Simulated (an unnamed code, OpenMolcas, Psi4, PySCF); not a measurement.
# What PBE and CCSD(T) cost for AlGeH4Cl

AlGeH4Cl (SMILES [Cl][AlH][GeH3]) has 7 atoms, and is taken here as neutral and with spin multiplicity 1. A run at the CCSD(T)/def2-SVP level (88 basis functions) finished in 9.6 s in the unnamed code, on 1 thread of an Intel Xeon 6975P-C (Granite Rapids).

Neighbour distances: Al–Ge 2.47 Å, Al–Cl 2.10 Å, Ge–H 1.54 Å, Al–H 1.58 Å. Single points, run with the unnamed code. Settings: def2-SVP (88 functions). Each run used 1 thread of an Intel Xeon 6975P-C (Granite Rapids).

| Method | Energy (hartree) | Correlation energy (hartree) | HOMO–LUMO gap (eV) | Wall time | Notes |
| --- | --- | --- | --- | --- | --- |
| PBE | −2780.95556 | – | 3.99 | 3.6 s |  |
| SVWN5 | −2775.88469 | – | 3.87 | 2.2 s |  |
| r²SCAN | −2781.55087 | – | 4.51 | 7.2 s |  |
| HF | −2778.69439 | – | 11.21 | 1.6 s |  |
| HSE06 | −2781.06732 | – | 5.08 | 5.4 s |  |
| PBE0 | −2781.08100 | – | 5.84 | 4.2 s |  |
| ωB97M-V | −2781.44453 | – | 9.55 | 32 s |  |
| B2PLYP | −2780.95846 | – | – | 7.2 s | 19 frozen orbitals |
| MP2 | −2779.12418 | −0.42979 | – | 2.1 s | 19 frozen orbitals |
| RPA@PBE0 | −2779.32022 | −0.64661 | – | 9.3 s | 19 frozen orbitals |
| CCSD(T) | −2779.17089 | −0.47650 | – | 9.6 s | 19 frozen orbitals |

With matching settings and hardware, B2PLYP took about 2.0 times as long as PBE, MP2 about 0.57 times and RPA@PBE0 about 2.6 times. A ratio under one can come from fewer iterations or a quieter host. No ratio to PBE is drawn for CCSD(T), since the runs differ in settings. MP2 gives 90 % of the correlation energy of CCSD(T).

The geometry is the same as above. Single points, run with Psi4 1.11. Settings: def2-SVP (88 functions).

| Method | Energy (hartree) | Correlation energy (hartree) | HOMO–LUMO gap (eV) | Dipole (D) | Hardware | Notes |
| --- | --- | --- | --- | --- | --- | --- |
| SVWN5 | −2775.88469 | – | 3.87 | 0.91 | 1 thread, Intel Xeon Platinum 8259CL (Cascade Lake) |  |
| TPSS | −2781.63831 | – | 4.30 | 0.97 | 1 thread, Intel Xeon Platinum 8259CL (Cascade Lake) |  |
| HF | −2778.69439 | – | 11.21 | 1.28 | 1 thread, Intel Xeon Platinum 8259CL (Cascade Lake) |  |
| ωB97X-V | −2781.31330 | – | 10.00 | 1.14 | 1 thread, Intel Xeon Platinum 8259CL (Cascade Lake) |  |
| B2PLYP | −2780.95845 | – | – | – | 1 thread, AMD EPYC 7R43 (Zen 3) | 19 frozen orbitals; density fitting for correlation |
| MP2 | −2779.12418 | −0.42979 | – | – | 1 thread, Intel Xeon Platinum 8259CL (Cascade Lake) | 19 frozen orbitals |
| MP3 | −2779.14691 | −0.45253 | – | – | 1 thread, Intel Xeon Platinum 8259CL (Cascade Lake) | 19 frozen orbitals |
| CCSD(T) | −2779.17089 | −0.47650 | – | – | 1 thread, AMD EPYC 7R43 (Zen 3) | 19 frozen orbitals |

MP2 gives 90 % of the correlation energy of CCSD(T).

The geometry is the same as above. Single points, computed with PySCF 2.14.0.

| Method | Basis | Energy (hartree) | Correlation energy (hartree) | HOMO–LUMO gap (eV) | Dipole (D) | Hardware | Notes |
| --- | --- | --- | --- | --- | --- | --- | --- |
| PBE | def2-SVP (88 functions) | −2780.95556 | – | 3.99 | 0.92 | 1 thread, Arm Neoverse V2 |  |
| r²SCAN | def2-SVP (88 functions) | −2781.55085 | – | 4.51 | 1.04 | 1 thread, Arm Neoverse V2 |  |
| HF | def2-SVP (88 functions) | −2778.69439 | – | 11.21 | 1.28 | 1 thread, Intel Xeon at 2.7 GHz | also forces |
| PBE0 | def2-SVP (88 functions) | −2781.08100 | – | 5.84 | 1.09 | 1 thread, Arm Neoverse V2 |  |
| B2PLYP | def2-SVP (88 functions) | −2780.95846 | – | – | – | 1 thread, Arm Neoverse V2 | 19 frozen orbitals |
| MP2 | def2-TZVP (146 functions) | −2779.71256 | −0.51177 | – | – | 1 thread, Intel Xeon at 2.7 GHz | 19 frozen orbitals; also forces |
| CCSD(T) | def2-SVP (88 functions) | −2779.17089 | −0.47650 | – | – | 1 thread, Arm Neoverse V2 | 19 frozen orbitals |

The geometry is the same as above. Single points, run with OpenMolcas 26.06. Settings: def2-SVP (88 functions). Each run used 1 thread of an Intel Xeon Platinum 8259CL (Cascade Lake).

| Method | Energy (hartree) | Correlation energy (hartree) | HOMO–LUMO gap (eV) | Dipole (D) | Notes |
| --- | --- | --- | --- | --- | --- |
| PBE | −2780.95556 | – | 3.99 | 0.92 | also forces |
| r²SCAN | −2781.55074 | – | 4.51 | 1.04 | also forces |
| HF | −2778.69439 | – | 11.21 | 1.28 | also forces |
| B3LYP | −2781.69624 | – | 5.46 | 0.98 | also forces |
| B2PLYP | −2780.95845 | – | – | – | 19 frozen orbitals |
| MP2 | −2779.12418 | −0.42979 | – | – | 19 frozen orbitals |
| CCSD(T) | −2779.17089 | −0.47650 | – | – | 19 frozen orbitals |

MP2 gives 90 % of the correlation energy of CCSD(T).

The CCSD(T)/def2-SVP (unnamed code) run was launched with `dft run in.yaml --threads 1 --pin off --max-ram 3480MiB --events-out events.jsonl --progress --plain --runs-dir runs`.

Each time is the wall time of a single run on a shared host, where other jobs can slow it. The times of the unnamed code are those of a development build of December 2026. Unless noted, its times include a search for a lower state from other starts. Results belong to these settings; their convergence is not shown here.
